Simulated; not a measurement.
# What PBE and PBE0 cost for C2H6BiCl

C2H6BiCl has 10 atoms, and is taken here with a charge of −1 and with spin multiplicity 2. A run at the PBE0-D4/def2-TZVPD level (230 basis functions) needed 12 s, on 4 threads of an Arm Neoverse V1, building on an earlier run.

Neighbour distances: Bi–Cl 2.51 Å, C–Bi 2.29 Å, C–H 1.10 Å. Single points, computed with an electronic-structure code. Settings: def2-TZVPD (230 functions); unrestricted; no search from other starts; core potential; started from an earlier run. Each run used 4 threads of an Arm Neoverse V1.
- PBE-D4: 6.0 s; energy −754.48240 hartree
- r²SCAN-D4: 13 s; energy −754.76908 hartree
- PBE0-D4: 12 s; energy −754.50320 hartree

No ratio to PBE-D4 is drawn for r²SCAN-D4 or PBE0-D4, because of a start from an earlier run. The highest filled level lies above zero in at least one run, where the extra charge is then held only by the finite basis.

The PBE0-D4 run was launched with `dft run in.yaml --threads 4 --pin off --events-out ev --progress --plain --max-ram 3916MiB`.

Times are wall-clock times, each measured once on a shared host, where other jobs can slow it. The program was a development build of December 2026, and later builds may differ in speed. Results belong to these settings; their convergence is not shown here.
